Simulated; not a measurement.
# What r²SCAN and CCSD(T) cost for C6H8O

C6H8O (SMILES CC(=O)C1=C(C)C1) has 15 atoms, and is taken here as neutral and with spin multiplicity 1. A run at the CCSD(T)/def2-SVP level (138 basis functions) finished in 39 s, on 2 threads of an Arm Neoverse V2.

Neighbour distances: C–O 1.22 Å, C–C 1.31 to 1.51 Å, C–H 1.10 Å. Single points, computed with an electronic-structure code. Each run used 2 threads of an Arm Neoverse V2.

| Method | Basis | Energy (hartree) | Correlation energy (hartree) | Wall time | Notes |
| --- | --- | --- | --- | --- | --- |
| MP2 | def2-TZVPP (329 functions) | −307.96473 | −1.20721 | 13 s | 7 frozen orbitals |
| CCSD(T) | def2-SVP (138 functions) | −307.49590 | −1.08271 | 39 s | 7 frozen orbitals |

No cost ratio is given, since the runs differ in settings.

Another geometry was used too. Neighbour distances: C–O 1.21 Å, C–C 1.31 to 1.51 Å, C–H 1.08 to 1.09 Å. Single point, run with an electronic-structure code. Settings: def2-SVP (138 functions); no search from other starts. r²SCAN-D4 took 2.3 s on 2 threads of an Arm Neoverse V2. Result: energy −308.18387 hartree, HOMO–LUMO gap 3.22 eV.

The CCSD(T)/def2-SVP run was launched with `dft run input.yaml --threads 2 --pin off --max-ram 5220MiB --events-out events.jsonl --progress --plain --runs-dir runs`.

Times are wall-clock times, each measured once on a host shared with other jobs, which makes it rough. The program was a development build of December 2026, and later builds may differ in speed. Unless noted, its times include a search for a lower state from other starts. Results belong to these settings; their convergence is not shown here.
